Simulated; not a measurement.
# The cost of calculations on CH6GeOSe

CH6GeOSe (SMILES [CH3][GeH]([OH])[SeH]) has 10 atoms, and is taken here as neutral and with spin multiplicity 1. A run at the CCSD(T)/def2-TZVPP level (242 basis functions) needed 4.4 min, on 4 threads of an Arm Neoverse V2.

Neighbour distances include: Ge–Se 2.36 Å, Ge–O 1.78 Å, Ge–C 1.93 Å, Se–H 1.47 Å. Single points, computed with an electronic-structure code. Hardware for each run: 4 threads of an Arm Neoverse V2.

| Method | Basis | Energy (hartree) | Correlation energy (hartree) | HOMO–LUMO gap (eV) | Dipole (D) | Wall time | Notes |
| --- | --- | --- | --- | --- | --- | --- | --- |
| PBE-D4 | def2-TZVPP (242 functions) | −4594.80143 | – | 5.03 | 0.67 | 2.5 s | also forces |
| r²SCAN-D4 | def2-TZVPP (242 functions) | −4595.53294 | – | 5.59 | 0.71 | 5.0 s | also forces |
| PBE0-D4 | def2-TZVPP (242 functions) | −4594.94186 | – | 7.12 | – | 4.0 s |  |
| ωB97M-V | def2-TZVPP (242 functions) | −4595.30628 | – | 11.18 | 0.68 | 15 s | also forces |
| ωB97X-V | def2-TZVPP (242 functions) | −4595.16444 | – | 11.51 | – | 10 s |  |
| B2PLYP | def2-TZVPP (242 functions) | −4594.77649 | – | – | – | 7.0 s | 20 frozen orbitals |
| MP2 | def2-QZVPP (472 functions) | −4593.20050 | −1.55338 | – | – | 26 s | 20 frozen orbitals |
| CCSD(T) | def2-TZVPP (242 functions) | −4592.56807 | −1.01585 | – | – | 4.4 min | 20 frozen orbitals |

On like hardware and at like settings, r²SCAN-D4/def2-TZVPP took about 2.0 times as long as PBE-D4/def2-TZVPP, and ωB97M-V/def2-TZVPP about 5.9 times. No ratio to PBE-D4/def2-TZVPP is drawn for the other higher levels, since the runs differ in settings.

The CCSD(T)/def2-TZVPP run was launched with `dft run in.yaml --threads 4 --pin off --events-out ev --progress --plain --max-ram 10444MiB`.

Each time is the wall time of a single run on a host shared with other jobs, which makes it rough. The program was a development build of December 2026, and later builds may differ in speed. Unless noted, its times include a search for a lower state from other starts. Results belong to these settings; their convergence is not shown here.
